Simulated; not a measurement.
# Timings for MoSiH3: PBE, CCSDT(Q) and more

MoSiH3 has 5 atoms, and is taken here as neutral and with spin multiplicity 2. A run at the CCSDT(Q)/def2-SVP level (64 basis functions) finished in 14 s, on one NVIDIA H100 GPU and 2 threads of an AMD EPYC 7R13 (Zen 3). Every run below took under a minute.

Neighbour distances: Mo–Si 2.19 Å, Mo–H 1.69 to 1.73 Å. Single points, run with an electronic-structure code. Settings: def2-SVP (64 functions); unrestricted; core potential.

| Method | Energy (hartree) | Correlation energy (hartree) | Wall time | Hardware | Notes |
| --- | --- | --- | --- | --- | --- |
| PBE | −359.15344 | – | 13 s | 1 thread, AMD EPYC 7R13 (Zen 3) |  |
| r²SCAN | −359.28051 | – | 18 s | 1 thread, AMD EPYC 7R13 (Zen 3) |  |
| HF | −357.96716 | – | 6.5 s | 1 thread, AMD EPYC 7R13 (Zen 3) |  |
| B3LYP | −359.31768 | – | 3.8 s | 1 thread, AMD EPYC 7R13 (Zen 3) |  |
| PBE0 | −359.13540 | – | 4.4 s | 1 thread, AMD EPYC 7R13 (Zen 3) |  |
| ωB97M-V | −359.14116 | – | 19 s | 1 thread, AMD EPYC 7R13 (Zen 3) |  |
| B2PLYP | −358.94332 | – | 7.0 s | 1 thread, AMD EPYC 7R13 (Zen 3) | 9 frozen orbitals |
| RPA@PBE | −358.42460 | −0.51112 | 18 s | 1 thread, AMD EPYC 7R13 (Zen 3) | 9 frozen orbitals |
| CCSD(T) | −358.28796 | −0.32079 | 47 s | 1 thread, AMD EPYC 7R13 (Zen 3) | 9 frozen orbitals |
| CCSDT(Q) | −358.29233 | −0.32516 | 14 s | 1 × NVIDIA H100 + 2 threads, AMD EPYC 7R13 (Zen 3) | 9 frozen orbitals |

No ratio to PBE is drawn for the higher levels, because of different hardware or searches for a lower state. ⟨S²⟩ of the unrestricted determinant reaches 1.35, against 0.75 for a pure spin state. CCSDT(Q) lies 4.37 millihartree below CCSD(T). The T1 diagnostic reaches 0.088, so coupled cluster is less dependable here than usual.

The CCSDT(Q) run was launched with `dft run in.yaml --threads 2 --pin off --events-out ev --progress --plain --max-ram 23808MiB --backend cuda --devices 0, --max-vram 18GiB`.

Times are wall-clock times, each measured once on a host shared with other jobs, which makes it rough. Other jobs may have used the GPU too. The times of the program are those of a development build of December 2026. Unless noted, its times include a search for a lower state from other starts. The results hold for the settings shown, and need not be converged.
